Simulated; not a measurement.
# What PBE and CCSD(T) cost for CH6BSi

CH6BSi has 9 atoms, and is taken here with a charge of +1 and with spin multiplicity 1. A run at the CCSD(T)/def2-TZVPP level (188 basis functions) took 26 s, on 2 threads of an Arm Neoverse V1. Every run below took under a minute.

Neighbour distances include: Si–C 2.00 Å, B–C 1.43 Å, Si–H 1.47 to 1.48 Å, C–H 1.10 Å. Single points, run with an electronic-structure code. Settings: def2-TZVPP (188 functions). Each one ran with 2 threads of an Arm Neoverse V1.
- PBE-D4: 1.6 s; energy −355.49325 hartree
- r²SCAN-D4: 3.6 s; energy −355.67768 hartree
- B3LYP-D4: 2.7 s; energy −355.79236 hartree
- PBE0-D4: 2.3 s; energy −355.53945 hartree, HOMO–LUMO gap 6.74 eV
- ωB97M-V: 8.0 s; energy −355.68255 hartree
- CCSD(T) (7 frozen orbitals): 26 s; energy −355.14053 hartree, correlation energy −0.42991 hartree

At the same numerical settings on the same kind of machine, r²SCAN-D4 took about 2.2 times as long as PBE-D4, ωB97M-V about 4.9 times and CCSD(T) about 15 times.

The CCSD(T) run was launched with `dft run in.yaml --threads 2 --pin off --events-out ev --progress --plain --max-ram 4352MiB`.

Each time is the wall time of a single run on a host shared with other jobs, which makes it rough. The program was a development build of December 2026, and later builds may differ in speed. Unless noted, its times include a search for a lower state from other starts. The results hold for the settings shown, and need not be converged.
